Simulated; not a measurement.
# La2NiCu3 at 3 levels of theory: results, times and hardware

The system is a crystal of composition La2NiCu3. A relaxation of cell and atoms at the r²SCAN level (6 atoms, 8×8×4 k mesh) finished in 43 s, on 8 threads of an AMD EPYC 9R45 (Zen 5). Every run below took under five minutes.

Starting cell: 6 atoms, space group Pmm2, edges of 3.881, 4.292 and 7.332 Å, angles of 90°, 20.35 Å³ per atom. Relaxations of cell and atoms, run with an electronic-structure code. Further output: fields on a grid. Settings: an 8×8×4 k mesh; no spin polarisation.

| Method | Basis | Relaxed volume (Å³/atom) | Gap (eV) | Wall time | Hardware |
| --- | --- | --- | --- | --- | --- |
| PBE | PAW, 420 eV | 20.56 | none | 69 s | 8 threads, Arm Neoverse V1 |
| PBEsol | PAW, 420 eV | 19.43 | none | 94 s | 8 threads, Arm Neoverse V1 |
| r²SCAN | PAW, 500 eV | 20.25 | none | 43 s | 8 threads, AMD EPYC 9R45 (Zen 5) |

No ratio to PBE is drawn for r²SCAN, since the runs differ in hardware and settings.

The r²SCAN run was launched with `dft run input.yaml --threads 8 --pin off --max-ram 14336MiB --backend cpu --events-out ev --progress --plain --runs-dir out`.

Times are wall-clock times, each measured once on a host shared with other jobs, which makes it rough. The times of the program are those of a development build of December 2026. Results belong to these settings; their convergence is not shown here.
